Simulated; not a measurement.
# How long does r²SCAN take for Mg3ZnTe4?

The system is a crystal of composition Mg3ZnTe4. A run at the r²SCAN level (8 atoms, 6×6×2 k mesh) took 31 s, on 4 threads of an Arm Neoverse V2, building on an earlier run. Every run below took under five minutes.

Cell: 8 atoms, space group P3m1, edges of 4.538, 4.538 and 14.911 Å, angles of 90°, 90° and 120°, 33.23 Å³ per atom. Single points, run with an electronic-structure code. Settings: a 6×6×2 k mesh; no spin polarisation. Each one ran with 4 threads of an Arm Neoverse V2.

| Method | Basis | Gap (eV) | Pressure (GPa) | Largest force (eV/Å) | Wall time | Notes |
| --- | --- | --- | --- | --- | --- | --- |
| LDA | PAW, 420 eV | 1.29 | −2.6 | 0.149 | 73 s | also forces, stress, bands on a path, DOS, Bader charges and populations |
| PBE | PAW, 420 eV | 1.48 | 0.0 | 0.002 | 5.1 s | also forces and stress |
| r²SCAN | PAW, 500 eV | 1.98 | – | – | 31 s | started from an earlier run; also analysis of states |

No ratio to PBE is drawn for r²SCAN, since the runs differ in settings.

The r²SCAN run was launched with `dft run input.yaml --threads 4 --pin off --max-ram 8192MiB --backend cpu --events-out ev --progress --plain --runs-dir out`.

Each time is the wall time of a single run on a shared host, where other jobs can slow it. The times of the program are those of a development build of December 2026. Gaps are read on the k mesh, which can miss the band edges. Results belong to these settings; their convergence is not shown here.
